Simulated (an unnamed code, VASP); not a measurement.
# What r²SCAN cost for CaGe2N3

The system is a crystal of composition CaGe2N3. A run at the r²SCAN level (6 atoms, 12×12×4 k mesh) took 25 s in the unnamed code, on 1 thread of an Intel Xeon Platinum 8488C (Sapphire Rapids).

Starting cell: 6 atoms, space group P3m1, edges of 3.430, 3.430 and 8.527 Å, angles of 90°, 90° and 120°, 14.48 Å³ per atom. Relaxation of cell and atoms, computed with VASP 6.6.1. Settings: plane waves to 600 eV with PAW (Ca_sv, Ge_d, N); a 12×12×4 k mesh; no spin polarisation; PBE. Result: relaxed volume 14.52 Å³/atom, no gap.

Another cell: 6 atoms, space group P3m1, edges of 3.437, 3.437 and 8.512 Å, angles of 90°, 90° and 120°, 14.52 Å³ per atom. Single point with forces and stress, run with the unnamed code. Settings: plane waves to 500 eV with PAW; a 12×12×4 k mesh; no spin polarisation. r²SCAN took 25 s on 1 thread of an Intel Xeon Platinum 8488C (Sapphire Rapids). Result: no gap, pressure −3.7 GPa, largest force 0.529 eV/Å.

The forces show that the atoms are well away from equilibrium.

The r²SCAN run was launched with `dft run input.yaml --threads 1 --pin off --max-ram 2560MiB --backend cpu --events-out ev --progress --plain --runs-dir out`.

Each time is the wall time of a single run on a shared host, where other jobs can slow it. The unnamed code was a development build of December 2026, and later builds may differ in speed. Results belong to these settings; their convergence is not shown here.
